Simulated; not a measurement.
# Timings for BSiHClF2: HF and r²SCAN

BSiHClF2 (SMILES F[SiH-](F)=BCl) has 6 atoms, and is taken here with a charge of −1 and with spin multiplicity 1. A run at the r²SCAN-D4/def2-SVPD level (125 basis functions) took 1.1 s, on 2 threads of an Intel Xeon 6975P-C (Granite Rapids).

Neighbour distances: Si–F 1.67 Å, B–Cl 1.83 Å, B–Si 1.90 Å, Si–H 1.50 Å. Single points, run with an electronic-structure code. Each run used 2 threads of an Intel Xeon 6975P-C (Granite Rapids).

| Method | Basis | Energy (hartree) | HOMO–LUMO gap (eV) | Wall time | Notes |
| --- | --- | --- | --- | --- | --- |
| r²SCAN-D4 | def2-SVPD (125 functions) | −974.39581 | 0.77 | 1.1 s | no search from other starts |
| HF | STO-3G (34 functions) | −961.03261 | – | 0.10 s |  |

No ratio is drawn from the two times, since the runs differ in settings. The highest filled level lies above zero in at least one run, where the extra charge is then held only by the finite basis.

The r²SCAN-D4/def2-SVPD run was launched with `dft run input.yaml --threads 2 --pin off --max-ram 4350MiB --events-out events.jsonl --progress --plain --runs-dir runs`.

Each time is the wall time of a single run on a shared host, where other jobs can slow it. The program was a development build of December 2026, and later builds may differ in speed. Unless noted, its times include a search for a lower state from other starts. The results hold for the settings shown, and need not be converged.
